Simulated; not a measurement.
Timings for C5H4ClNS: HF and r²SCAN

C5H4ClNS (SMILES C=Cc1ncsc1Cl) has 12 atoms, and is taken here as neutral and with spin multiplicity 1. A run at the r²SCAN-D4/def2-SVP level (140 basis functions) finished in 2.0 s, on 4 threads of an Arm Neoverse V1. Every run below took under ten seconds.

Neighbour distances include: C–Cl 1.70 Å, C–S 1.73 to 1.74 Å, C–N 1.28 to 1.36 Å, C–C 1.33 to 1.45 Å. Single points, run with an electronic-structure code. Each one ran with 4 threads of an Arm Neoverse V1.

Method     Basis                     Energy (hartree)  Wall time  Notes
r²SCAN-D4  def2-SVP (140 functions)  −1105.40382       2.0 s      no search from other starts
HF         STO-3G (52 functions)     −1090.78400       0.22 s

No cost ratio is given, since the runs differ in settings.

The r²SCAN-D4/def2-SVP run was launched with:
    dft run input.yaml --threads 4 --pin off --max-ram 7830MiB --events-out events.jsonl --progress --plain --runs-dir runs

Each time is the wall time of a single run on a shared host, where other jobs can slow it. The times of the program are those of a development build of December 2026. Unless noted, its times include a search for a lower state from other starts. The results hold for the settings shown, and need not be converged.
